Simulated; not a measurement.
What PBEsol and HSE06 cost for Zn8GaAl14O32

The system is a supercell of composition Zn8GaAl14O32. A run at the HSE06 level (55 atoms, 1×1×1 shifted k mesh) took 24 s, on one NVIDIA GB200 GPU and 8 threads of an Arm Neoverse V2.

Cell: 55 atoms, edges of 8.091 Å, angles of 90°, 9.63 Å³ per atom. Single point with forces, populations and analysis of states, run with an electronic-structure code. Settings: plane waves to 420 eV with PAW; a 1×1×1 shifted k mesh; spin-polarised; symmetry off; total moment held. HSE06 took 24 s on one NVIDIA GB200 GPU and 8 threads of an Arm Neoverse V2. Result: gap 0.44 eV, largest force 1.101 eV/Å, net moment 1.00 μB.

At one k point in this cell, the results of HSE06 may be off. The forces show that the atoms are well away from equilibrium.

Starting cell: 55 atoms, edges of 8.091 Å, angles of 90°, 9.63 Å³ per atom. Its atoms' positions may differ from those above. Relaxation of the atoms, computed with an electronic-structure code. Further output: populations. Settings: plane waves to 420 eV with PAW; a 1×1×1 shifted k mesh; spin-polarised; symmetry off. PBEsol took 63 s on 8 threads of an Intel Xeon Platinum 8259CL (Cascade Lake). Result: gap 0.03 eV, net moment 3.00 μB.

The HSE06 run was launched with:
    dft run in.yaml --threads 8 --pin off --max-ram 118750MiB --runs-dir r --events-out ev --progress --plain --backend cuda --devices 0, --max-vram 170GiB

Times are wall-clock times, each measured once on a host shared with other jobs, which makes it rough. Other jobs may have used the GPU too. The program was a development build of December 2026, and later builds may differ in speed. With spin, its times can include a search for a lower state. Gaps lie between the cell's highest filled and lowest empty level on the k mesh. The 1×1×1 mesh is coarse, and a denser one would cost more. Some runs may not have reached the lowest state. Results belong to these settings; their convergence is not shown here.
